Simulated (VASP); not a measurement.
# The cost of calculations on SnSi31

The system is a periodic cell of composition SnSi31. A run at the HSE06 level (64 atoms, 1×1×1 k mesh) needed 5.9 min in VASP, on one NVIDIA H100 GPU and 1 MPI rank on an AMD EPYC 7R13 (Zen 3).

Cell: 64 atoms, space group C2/m, edges of 10.932 Å, angles of 90°, 20.41 Å³ per atom. Single points with forces and stress, run with VASP 6.6.1. Settings: plane waves to 520 eV with PAW (Si, Sn_d); no spin polarisation.

| Method | k mesh | Gap (eV) | Pressure (GPa) | Largest force (eV/Å) | Wall time | Hardware | Notes |
| --- | --- | --- | --- | --- | --- | --- | --- |
| PBEsol | 1×1×1 shifted | 0.98 | 0.1 | 0.092 | 33 min | 1 MPI rank, AMD EPYC 7R43 (Zen 3) | symmetry off |
| HSE06 | 1×1×1 | 1.22 | 0.8 | 0.154 | 5.9 min | 1 × NVIDIA H100 + 1 MPI rank, AMD EPYC 7R13 (Zen 3) | PRECFOCK = Fast |

No cost ratio is given, since the runs differ in hardware and settings. The time of HSE06 includes a first step with PBE, which took 64 s.

Each step of the HSE06 run was launched with `mpirun -np 1 vasp_gam > vasp.out`.

Times are wall-clock times, each measured once on a shared host, where other jobs can slow it. Other jobs may have used the GPU too. Gaps are read on the k mesh, which can miss the band edges. Results belong to these settings; their convergence is not shown here.
